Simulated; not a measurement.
# C34H30O6Si2: results and run times by method

C34H30O6Si2 has 72 atoms, and is taken here with a charge of +1 and with spin multiplicity 2. A run at the PBE0-D4/def2-TZVP level (1494 basis functions) needed 24 s, on one NVIDIA H100 GPU and 4 threads of an AMD EPYC 7R13 (Zen 3).

Neighbour distances: Si–C 1.85 to 1.89 Å, C–O 1.36 to 1.38 Å, C–C 1.24 to 1.44 Å, C–H 1.09 to 1.11 Å. Single points, run with an electronic-structure code. Settings: def2-TZVP (1494 functions); unrestricted; no search from other starts; density fitting. Each one ran with one NVIDIA H100 GPU and 4 threads of an AMD EPYC 7R13 (Zen 3).

| Method | Energy (hartree) | Wall time | Notes |
| --- | --- | --- | --- |
| PBE-D4 | −2342.04842 | 16 s | started from an earlier run |
| PBE0-D4 | −2342.16087 | 24 s |  |

No ratio is drawn from the two times, since the runs differ in settings.

The PBE0-D4 run was launched with `dft run in.yaml --threads 4 --pin off --events-out ev --progress --plain --max-ram 66560MiB --backend cuda --devices 0, --max-vram 37GiB`.

Times are wall-clock times, each measured once on a shared host, where other jobs can slow it. Other jobs may have used the GPU too. The program was a development build of December 2026, and later builds may differ in speed. Results belong to these settings; their convergence is not shown here.
